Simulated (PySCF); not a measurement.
Timings for C10H9F: CAM-B3LYP and PBE0

C10H9F (SMILES FC1=Cc2ccccc2CC1) has 20 atoms, and is taken here as neutral and with spin multiplicity 1. An NMR calculation at the PBE0/pcSseg-1 level (232 basis functions) needed 27 s in PySCF, on 2 threads of an Intel Xeon Platinum 8488C (Sapphire Rapids). Every run below took under five minutes.

Neighbour distances: C–F 1.33 Å, C–C 1.34 to 1.52 Å, C–H 1.09 to 1.11 Å. NMR calculations, run with PySCF 2.14.0 (with in-house routines). Settings: density fitting. Each run used 2 threads of an Intel Xeon Platinum 8488C (Sapphire Rapids).

Method     Basis                     Mean C shielding (ppm)  Mean H shielding (ppm)  HOMO–LUMO gap (eV)  Wall time  Notes
CAM-B3LYP  pcSseg-2 (522 functions)  61.4                    26.20                   7.55                2.4 min
PBE0       pcSseg-1 (232 functions)  69.9                    26.24                   5.36                27 s       also field gradients

No ratio is drawn from the two times, since the runs differ in settings.

Each time is the wall time of a single run on a shared host, where other jobs can slow it. Results belong to these settings; their convergence is not shown here.
